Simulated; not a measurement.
# CHAlSi: results and run times by method

CHAlSi has 4 atoms, and is taken here as neutral and with spin multiplicity 1. A run at the CCSD(T)/def2-TZVPP level (129 basis functions) took 6.0 s, on 2 threads of an Arm Neoverse V1. Every run below took under ten seconds.

Neighbour distances: Si–C 1.67 Å, Al–C 2.01 Å, C–H 1.09 Å. Single points, run with an electronic-structure code. Settings: def2-TZVPP (129 functions). Each one ran with 2 threads of an Arm Neoverse V1.

| Method | Energy (hartree) | Correlation energy (hartree) | HOMO–LUMO gap (eV) | Wall time | Notes |
| --- | --- | --- | --- | --- | --- |
| PBE-D4 | −570.24024 | – | – | 1.3 s |  |
| r²SCAN-D4 | −570.48274 | – | – | 3.1 s |  |
| B3LYP-D4 | −570.61905 | – | – | 2.3 s |  |
| PBE0-D4 | −570.28350 | – | 3.58 | 2.4 s |  |
| ωB97M-V | −570.52501 | – | – | 6.5 s |  |
| CCSD(T) | −569.59804 | −0.36096 | – | 6.0 s | 11 frozen orbitals |

With matching settings and hardware, r²SCAN-D4 took about 2.4 times as long as PBE-D4, ωB97M-V about 5.0 times and CCSD(T) about 4.6 times.

The CCSD(T) run was launched with `dft run in.yaml --threads 2 --pin off --events-out ev --progress --plain --max-ram 4352MiB`.

Times are wall-clock times, each measured once on a shared host, where other jobs can slow it. The program was a development build of December 2026, and later builds may differ in speed. Unless noted, its times include a search for a lower state from other starts. Results belong to these settings; their convergence is not shown here.
